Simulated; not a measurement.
# How long does CCSD(T) take for CH3AlGaO?

CH3AlGaO has 7 atoms, and is taken here with a charge of +1 and with spin multiplicity 1. A run at the CCSD(T)/def2-TZVP level (165 basis functions) finished in 28 s, on 2 threads of an Intel Xeon Platinum 8259CL (Cascade Lake). Every run below took under a minute.

Neighbour distances: Ga–O 1.71 Å, Ga–C 1.94 Å, Al–O 1.81 Å, C–H 1.09 Å. Single points, run with an electronic-structure code. Each run used 2 threads of an Intel Xeon Platinum 8259CL (Cascade Lake).
- PBE0 (def2-TZVPD, 201 functions; also forces): 6.3 s; energy −2281.79237 hartree, HOMO–LUMO gap 4.51 eV
- CCSD(T) (def2-TZVP, 165 functions; 16 frozen orbitals): 28 s; energy −2280.24462 hartree, correlation energy −0.70108 hartree

No cost ratio is given, since the runs differ in settings.

Another geometry was used too. Neighbour distances: Ga–O 1.83 Å, Ga–C 2.14 Å, Al–O 1.65 Å, C–H 1.09 Å. Single point, run with an electronic-structure code. Settings: def2-SVP (93 functions); no search from other starts. r²SCAN-D4 took 1.8 s on 2 threads of an Intel Xeon Platinum 8259CL (Cascade Lake). Result: energy −2281.69683 hartree, HOMO–LUMO gap 1.91 eV.

The CCSD(T)/def2-TZVP run was launched with `dft run input.yaml --threads 2 --pin off --max-ram 4350MiB --events-out events.jsonl --progress --plain --runs-dir runs`.

Each time is the wall time of a single run on a host shared with other jobs, which makes it rough. The times of the program are those of a development build of December 2026. Unless noted, its times include a search for a lower state from other starts. The results hold for the settings shown, and need not be converged.
